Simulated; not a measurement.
# How long does CCSD(T) take for MgAlH2OF?

MgAlH2OF has 6 atoms, and is taken here as neutral and with spin multiplicity 1. A run at the CCSD(T)/def2-TZVPP level (164 basis functions) needed 44 s, on 2 threads of an Arm Neoverse V2.

Neighbour distances include: Mg–Al 2.91 Å, Mg–F 1.76 Å, Al–O 1.88 Å, Mg–O 1.93 Å. Single points, run with an electronic-structure code. Settings: def2-TZVPP (164 functions). Hardware for each run: 2 threads of an Arm Neoverse V2.

| Method | Energy (hartree) | Correlation energy (hartree) | HOMO–LUMO gap (eV) | Wall time | Notes |
| --- | --- | --- | --- | --- | --- |
| PBE-D4 | −618.56066 | – | – | 1.6 s |  |
| r²SCAN-D4 | −618.86192 | – | – | 3.1 s |  |
| B3LYP-D4 | −619.05077 | – | – | 2.0 s |  |
| PBE0-D4 | −618.59831 | – | 4.40 | 1.9 s |  |
| ωB97M-V | −618.92410 | – | – | 8.0 s |  |
| CCSD(T) | −618.02631 | −0.81564 | – | 44 s | 8 frozen orbitals |

At the same numerical settings on the same kind of machine, r²SCAN-D4 took about 1.9 times as long as PBE-D4, ωB97M-V about 4.9 times and CCSD(T) about 27 times.

The CCSD(T) run was launched with `dft run in.yaml --threads 2 --pin off --events-out ev --progress --plain --max-ram 4352MiB`.

Times are wall-clock times, each measured once on a shared host, where other jobs can slow it. The program was a development build of December 2026, and later builds may differ in speed. Unless noted, its times include a search for a lower state from other starts. Results belong to these settings; their convergence is not shown here.
